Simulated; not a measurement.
# What r²SCAN and CCSD(T) cost for C5H5BClN

C5H5BClN (SMILES Bc1cccc(Cl)n1) has 13 atoms, and is taken here as neutral and with spin multiplicity 1. A run at the CCSD(T)/def2-SVP level (141 basis functions) needed 15 s, on 2 threads of an Intel Xeon 6975P-C (Granite Rapids).

Neighbour distances include: C–Cl 1.75 Å, C–N 1.31 to 1.36 Å, C–C 1.39 to 1.41 Å, B–C 1.55 Å. Single points, run with an electronic-structure code. Each one ran with 2 threads of an Intel Xeon 6975P-C (Granite Rapids).

| Method | Basis | Energy (hartree) | Correlation energy (hartree) | Wall time | Notes |
| --- | --- | --- | --- | --- | --- |
| MP2 | def2-TZVPP (329 functions) | −732.22941 | −1.25976 | 10 s | 12 frozen orbitals |
| CCSD(T) | def2-SVP (141 functions) | −731.62044 | −1.10934 | 15 s | 12 frozen orbitals |

No ratio is drawn from the two times, since the runs differ in settings.

Another geometry was used too. Neighbour distances include: C–Cl 1.73 Å, C–N 1.31 to 1.34 Å, C–C 1.38 to 1.40 Å, B–C 1.56 Å. Single point, run with an electronic-structure code. Settings: def2-SVP (141 functions); no search from other starts. r²SCAN-D4 took 1.9 s on 2 threads of an Intel Xeon 6975P-C (Granite Rapids). Result: energy −732.77855 hartree, HOMO–LUMO gap 3.24 eV.

The CCSD(T)/def2-SVP run was launched with `dft run input.yaml --threads 2 --pin off --max-ram 5220MiB --events-out events.jsonl --progress --plain --runs-dir runs`.

Times are wall-clock times, each measured once on a host shared with other jobs, which makes it rough. The times of the program are those of a development build of December 2026. Unless noted, its times include a search for a lower state from other starts. The results hold for the settings shown, and need not be converged.
